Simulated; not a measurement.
# What PBEsol and HSE06 cost for YIn3O6

The system is a periodic cell of composition YIn3O6. A run at the HSE06 level (80 atoms, 1×1×1 shifted k mesh) needed 67 s, on one NVIDIA H100 GPU and 4 threads of an AMD EPYC 7R13 (Zen 3).

Cell: 80 atoms, space group P1, edges of 10.268 Å, angles of 90°, 13.53 Å³ per atom. Single point with forces, populations and analysis of states, run with an electronic-structure code. Settings: plane waves to 420 eV with PAW; a 1×1×1 shifted k mesh; no spin polarisation; symmetry off. HSE06 took 67 s on one NVIDIA H100 GPU and 4 threads of an AMD EPYC 7R13 (Zen 3). Result: gap 4.12 eV, largest force 0.184 eV/Å.

Starting cell: 80 atoms, space group P1, edges of 10.257 Å, angles of 90°, 13.49 Å³ per atom. Relaxation of the atoms and part of the cell, computed with an electronic-structure code. Further output: populations. Settings: plane waves to 420 eV with PAW; a 1×1×1 shifted k mesh; no spin polarisation; symmetry off. PBEsol took 22 s on one NVIDIA H100 GPU and 4 threads of an AMD EPYC 7R13 (Zen 3). Result: relaxed volume 13.53 Å³/atom, gap 2.60 eV.

The HSE06 run was launched with `dft run in.yaml --threads 4 --pin off --max-ram 61750MiB --runs-dir r --events-out ev --progress --plain --backend cuda --devices 0, --max-vram 37GiB`.

Times are wall-clock times, each measured once on a host shared with other jobs, which makes it rough. Other jobs may have used the GPU too. The program was a development build of December 2026, and later builds may differ in speed. Gaps are read on the k mesh, which can miss the band edges. Results belong to these settings; their convergence is not shown here.
